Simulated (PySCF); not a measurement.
# C8H10Si: results and run times by method

C8H10Si (SMILES C#C[Si]1(C=C)CC=CC1) has 19 atoms, and is taken here as neutral and with spin multiplicity 1. An NMR calculation at the PBE0/pcSseg-1 level (210 basis functions) took 44 s in PySCF, on 1 thread of an AMD EPYC 7R43 (Zen 3). Every run below took under a minute.

Neighbour distances: Si–C 1.84 to 1.90 Å, C–C 1.22 to 1.51 Å, C–H 1.08 to 1.10 Å. NMR calculations, run with PySCF 2.14.0 (with in-house routines). Settings: pcSseg-1 (210 functions); density fitting. Each one ran with 1 thread of an AMD EPYC 7R43 (Zen 3).
- PBE0 (also field gradients): 44 s; mean C shielding 83.8 ppm, mean H shielding 27.21 ppm, HOMO–LUMO gap 6.58 eV
- ωB97X-D: 57 s; mean C shielding 84.0 ppm, mean H shielding 27.38 ppm, HOMO–LUMO gap 10.20 eV

No ratio is drawn from the two times, since the runs differ in settings.

Each time is the wall time of a single run on a shared host, where other jobs can slow it. Results belong to these settings; their convergence is not shown here.
